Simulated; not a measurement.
# The cost of calculations on CaY2Te4

The system is a crystal of composition CaY2Te4. A run at the HSE06 level (7 atoms, 2×4×2 k mesh) finished in 2.2 min, on 4 threads of an Arm Neoverse V1. Every run below took under five minutes.

Cell: 7 atoms, space group P2/m, edges of 7.542, 4.411 and 7.718 Å, angles of 90°, 107.9° and 90°, 34.90 Å³ per atom. Single points with forces, stress and bands on a path, run with an electronic-structure code. Settings: no spin polarisation. Each one ran with 4 threads of an Arm Neoverse V1.

| Method | Basis | k mesh | Gap (eV) | Pressure (GPa) | Largest force (eV/Å) | Wall time |
| --- | --- | --- | --- | --- | --- | --- |
| PBE | PAW, 420 eV | 4×6×4 | 0.63 | 0.2 | 0.038 | 17 s |
| r²SCAN | PAW, 500 eV | 4×6×4 | 0.97 | 0.0 | 0.003 | 26 s |
| HSE06 | PAW, 420 eV | 2×4×2 | 1.30 | −0.2 | 0.066 | 2.2 min |
| PBE0 | PAW, 420 eV | 2×4×2 | 1.95 | −0.2 | 0.060 | 2.2 min |

No ratio to PBE is drawn for r²SCAN, HSE06 or PBE0, since the runs differ in settings.

Starting cell: 7 atoms, space group P2/m, edges of 7.537, 4.408 and 7.746 Å, angles of 90°, 107.8° and 90°, 35.01 Å³ per atom. Relaxation of cell and atoms, computed with an electronic-structure code. Settings: plane waves to 500 eV with PAW; a 4×6×4 k mesh; no spin polarisation. r²SCAN took 87 s on 4 threads of an Arm Neoverse V1. Result: relaxed volume 34.90 Å³/atom, gap 0.97 eV.

The HSE06 run was launched with `dft run input.yaml --threads 4 --pin off --max-ram 5529MiB --backend cpu --events-out ev --progress --plain --runs-dir out`.

Each time is the wall time of a single run on a host shared with other jobs, which makes it rough. The program was a development build of December 2026, and later builds may differ in speed. Gaps are read on the k mesh, which can miss the band edges. Results belong to these settings; their convergence is not shown here.
